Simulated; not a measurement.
# Timings for C3H6AlN: PBE, PBE0 and more

C3H6AlN has 11 atoms, and is taken here as neutral and with spin multiplicity 3, which need not be its ground state. A run at the PBE0-D4/def2-TZVP level (197 basis functions) took 4.0 s, on 4 threads of an Arm Neoverse V2. Every run below took under ten seconds.

Neighbour distances: Al–C 1.94 to 1.96 Å, C–N 1.16 Å, C–H 1.10 Å. Single points, run with an electronic-structure code. Settings: def2-TZVP (197 functions); unrestricted; no search from other starts. Each one ran with 4 threads of an Arm Neoverse V2.

| Method | Energy (hartree) | Wall time | Notes |
| --- | --- | --- | --- |
| PBE-D4 | −414.67130 | 3.5 s | started from an earlier run |
| r²SCAN-D4 | −414.89678 | 6.0 s | started from an earlier run |
| PBE0-D4 | −414.69232 | 4.0 s |  |

No ratio to PBE-D4 is drawn for r²SCAN-D4 or PBE0-D4, because of different settings or a start from an earlier run.

The PBE0-D4 run was launched with `dft run in.yaml --threads 4 --pin off --events-out ev --progress --plain --max-ram 3916MiB`.

Each time is the wall time of a single run on a host shared with other jobs, which makes it rough. The program was a development build of December 2026, and later builds may differ in speed. Results belong to these settings; their convergence is not shown here.
